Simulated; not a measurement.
Timings for CH3ClGa: PBE, CCSD(T) and more

CH3ClGa (SMILES [CH2-][GaH][Cl]) has 6 atoms, and is taken here with a charge of −1 and with spin multiplicity 1. A run at the CCSD(T)/def2-TZVPPD level (193 basis functions) took 83 s, on 2 threads of an Intel Xeon Platinum 8259CL (Cascade Lake).

Neighbour distances: Ga–Cl 2.27 Å, Ga–C 1.82 Å, Ga–H 1.58 Å, C–H 1.09 Å. Single points, run with an electronic-structure code. Settings: def2-TZVPPD (193 functions). Each one ran with 2 threads of an Intel Xeon Platinum 8259CL (Cascade Lake).

Method     Energy (hartree)  Correlation energy (hartree)  HOMO–LUMO gap (eV)  Wall time  Notes
PBE-D4     −2424.51930       –                             –                   2.5 s
r²SCAN-D4  −2424.98742       –                             –                   4.3 s
B3LYP-D4   −2425.13188       –                             –                   4.0 s
PBE0-D4    −2424.59839       –                             3.94                3.6 s
ωB97M-V    −2424.89802       –                             –                   11 s
CCSD(T)    −2423.09204       −0.67164                      –                   83 s       15 frozen orbitals

At the same numerical settings on the same kind of machine, r²SCAN-D4 took about 1.7 times as long as PBE-D4, ωB97M-V about 4.2 times and CCSD(T) about 33 times.

The CCSD(T) run was launched with:
    dft run in.yaml --threads 2 --pin off --events-out ev --progress --plain --max-ram 4352MiB

Times are wall-clock times, each measured once on a shared host, where other jobs can slow it. The times of the program are those of a development build of December 2026. Unless noted, its times include a search for a lower state from other starts. Results belong to these settings; their convergence is not shown here.
